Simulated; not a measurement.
# InSiH4OCl3: results and run times by method

InSiH4OCl3 (SMILES O[SiH2][Cl+][InH-]([Cl])[Cl]) has 10 atoms, and is taken here as neutral and with spin multiplicity 1. A run at the r²SCAN-D4/def2-SVP level (132 basis functions) finished in 2.6 s, on 2 threads of an Intel Xeon Platinum 8375C (Ice Lake). Every run below took under ten seconds.

Neighbour distances include: In–Cl 2.30 to 2.70 Å, Si–Cl 2.04 Å, Si–O 1.61 Å, In–H 1.69 Å. Single points, run with an electronic-structure code. Each one ran with 2 threads of an Intel Xeon Platinum 8375C (Ice Lake).
- r²SCAN-D4 (def2-SVP, 132 functions; no search from other starts; core potential): 2.6 s; energy −1937.37137 hartree, HOMO–LUMO gap 5.51 eV
- HF (STO-3G, 72 functions): 0.89 s; energy −7408.65349 hartree

No cost ratio is given, since the runs differ in settings.

The r²SCAN-D4/def2-SVP run was launched with `dft run input.yaml --threads 2 --pin off --max-ram 6090MiB --events-out events.jsonl --progress --plain --runs-dir runs`.

Each time is the wall time of a single run on a host shared with other jobs, which makes it rough. The program was a development build of December 2026, and later builds may differ in speed. Unless noted, its times include a search for a lower state from other starts. The results hold for the settings shown, and need not be converged.
